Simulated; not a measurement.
# The cost of calculations on MgGaH2F

MgGaH2F has 5 atoms, and is taken here as neutral and with spin multiplicity 1. A run at the CCSD(T)/def2-TZVPP level (139 basis functions) finished in 8.5 s, on 2 threads of an Arm Neoverse V2. Every run below took under ten seconds.

Neighbour distances include: Mg–Ga 2.63 Å, Ga–F 2.06 Å, Mg–F 1.90 Å, Ga–H 1.61 Å. Single points, run with an electronic-structure code. Settings: def2-TZVPP (139 functions). Each one ran with 2 threads of an Arm Neoverse V2.
- PBE-D4: 1.1 s; energy −2225.54953 hartree
- r²SCAN-D4: 2.8 s; energy −2225.98158 hartree
- B3LYP-D4: 1.6 s; energy −2226.14548 hartree
- PBE0-D4: 1.6 s; energy −2225.60389 hartree, HOMO–LUMO gap 4.32 eV
- ωB97M-V: 6.0 s; energy −2225.91627 hartree
- CCSD(T) (11 frozen orbitals): 8.5 s; energy −2224.26000 hartree, correlation energy −0.71677 hartree

At the same numerical settings on the same kind of machine, r²SCAN-D4 took about 2.6 times as long as PBE-D4, ωB97M-V about 5.7 times and CCSD(T) about 8.1 times.

The CCSD(T) run was launched with `dft run in.yaml --threads 2 --pin off --events-out ev --progress --plain --max-ram 4352MiB`.

Each time is the wall time of a single run on a shared host, where other jobs can slow it. The program was a development build of December 2026, and later builds may differ in speed. Unless noted, its times include a search for a lower state from other starts. The results hold for the settings shown, and need not be converged.
